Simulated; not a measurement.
# How long does PBE0 take for TaNH6O2F2?

TaNH6O2F2 has 12 atoms, and is taken here as neutral and with spin multiplicity 1. A geometry optimisation at the PBE0-D4/def2-SVP level (132 basis functions) needed 1.9 min, on 4 threads of an Arm Neoverse V1. Every run below took under five minutes.

Neighbour distances at the start include: Ta–F 1.89 to 1.90 Å, Ta–O 1.87 to 1.89 Å, Ta–N 2.09 Å, O–H 0.96 Å. No bond of normal length joins TaNH4O2F2 and H2, which come within 2.27 Å. Geometry optimisation, run with an electronic-structure code. Settings: def2-SVP (132 functions); core potential. PBE0-D4 took 1.9 min on 4 threads of an Arm Neoverse V1. Result: energy −465.02805 hartree, dipole 3.54 D.

Neighbour distances at the start include: Ta–F 1.91 to 1.92 Å, Ta–O 1.89 to 1.91 Å, Ta–N 1.99 Å, O–H 0.96 Å. No bond of normal length joins TaNH4O2F2 and H2, which come within 2.13 Å. Geometry optimisation, run with an electronic-structure code. Settings: def2-SVP (132 functions); core potential. B3LYP-D4 took 1.7 min on 4 threads of an Intel Xeon Platinum 8488C (Sapphire Rapids). Result: energy −465.49225 hartree, dipole 3.52 D.

The PBE0-D4 run was launched with `dft run input.yaml --threads 4 --pin off --max-ram 5120MiB --backend cpu --events-out ev --progress --plain --runs-dir out`.

Each time is the wall time of a single run on a host shared with other jobs, which makes it rough. The program was a development build of December 2026, and later builds may differ in speed. Unless noted, its times include a search for a lower state from other starts. The results hold for the settings shown, and need not be converged.
